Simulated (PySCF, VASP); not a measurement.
# C2H4O at 3 levels of theory: results, times and hardware

The system is C2H4O in a periodic box. A run at the G₀W₀@PBE0 level (7 atoms, 1×1×1 k mesh) took 23 s in PySCF, on 2 threads of an Intel Xeon at 2.5 GHz (Skylake/Cascade Lake), building on an earlier run.

Cell: 7 atoms, edges of 12.000, 11.000 and 12.000 Å, angles of 90°. Single points, run with PySCF 2.14.0. Settings: Gaussian basis def2-svp (all-electron); a 1×1×1 k mesh; no spin polarisation; integrals read from an earlier run. Hardware for each run: 2 threads of an Intel Xeon at 2.5 GHz (Skylake/Cascade Lake).
- RPA@PBE (3 frozen bands; time includes a second solve with a finite-size correction): 35 s; correlation energy −2.817 eV/atom
- G₀W₀@PBE0 (3 frozen bands): 23 s; gap 14.20 eV

No cost ratio is given, because of a start from an earlier run. The 14.20 eV of G₀W₀@PBE0 is a quasiparticle gap; its starting point has 10.03 eV.

Cell: 7 atoms, edges of 12.000, 11.000 and 12.000 Å, angles of 90°. Its atoms' positions may differ from those above. Single point with forces, computed with VASP 6.6.1. Settings: plane waves to 720 eV with PAW (C, H, O); a 1×1×1 k mesh; no spin polarisation. LDA result: gap 5.89 eV, largest force 1.340 eV/Å.

The forces show that the atoms are well away from equilibrium.

The G₀W₀@PBE0 run was launched with `OMP_NUM_THREADS=2 python -u run.py > log`.

Each time is the wall time of a single run on a shared host, where other jobs can slow it. Gaps lie between the cell's highest filled and lowest empty level on the k mesh. Results belong to these settings; their convergence is not shown here.
